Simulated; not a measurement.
# Sr6O7: results and run times by method

Sr6O7 has 13 atoms, and is taken here as neutral and with spin multiplicity 1. A run at the B3LYP-D4/def2-TZVPD level (478 basis functions) finished in 43 s, on 4 threads of an Arm Neoverse V2, building on an earlier run.

Neighbour distances: Sr–Sr 3.44 to 4.72 Å, Sr–O 2.30 to 2.56 Å, O–O 1.52 Å. Single points, computed with an electronic-structure code. Settings: def2-TZVPD (478 functions); no search from other starts; core potential. Each run used 4 threads of an Arm Neoverse V2.

| Method | Energy (hartree) | HOMO–LUMO gap (eV) | Wall time | Notes |
| --- | --- | --- | --- | --- |
| PBE-D4 | −711.21731 | 1.77 | 19 s | started from an earlier run |
| B3LYP-D4 | −711.80770 | 3.03 | 43 s | started from an earlier run |
| PBE0-D4 | −711.11147 | 3.46 | 47 s |  |

No ratio to PBE-D4 is drawn for B3LYP-D4 or PBE0-D4, because of different settings or a start from an earlier run.

The B3LYP-D4 run was launched with `dft run in.yaml --threads 4 --pin off --events-out ev --progress --plain --max-ram 6963MiB`.

Times are wall-clock times, each measured once on a host shared with other jobs, which makes it rough. The program was a development build of December 2026, and later builds may differ in speed. The results hold for the settings shown, and need not be converged.
